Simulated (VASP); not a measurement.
# How long does r²SCAN take for NpGe?

The system is a periodic cell of composition NpGe. A run at the r²SCAN level (2 atoms, 10×10×10 k mesh) finished in 9.7 min in VASP, with 1 MPI rank on an Intel Xeon Platinum 8375C (Ice Lake). Every run below took under ten minutes.

Cell: 2 atoms, edges of 4.008, 3.968 and 4.008 Å, angles of 60.3°, 60.7° and 60.3°, 22.77 Å³ per atom. Single point with forces, stress and populations, run with VASP 6.6.1. Settings: plane waves to 500 eV with PAW (Ge_d, Np); a 10×10×10 k mesh; spin-polarised. LDA took 4.6 min with 1 MPI rank on an Intel Xeon Platinum 8488C (Sapphire Rapids). Result: no gap, pressure −0.1 GPa, net moment 3.11 μB.

Another cell: 2 atoms, space group Fm-3m, edges of 4.229 Å, angles of 60°, 26.74 Å³ per atom. Single point with fields on a grid, run with VASP 6.6.1. Settings: plane waves to 800 eV with PAW (Ge_d, Np); a 10×10×10 k mesh; no spin polarisation. r²SCAN took 9.7 min with 1 MPI rank on an Intel Xeon Platinum 8375C (Ice Lake). Result: no gap, pressure −8.0 GPa.

The time of r²SCAN includes a first step with PBE, which took 2.0 min.

Each step of the r²SCAN run was launched with `mpirun -np 1 vasp_std > vasp.out`.

Times are wall-clock times, each measured once on a host shared with other jobs, which makes it rough. Some runs may not have reached the lowest state. The results hold for the settings shown, and need not be converged.
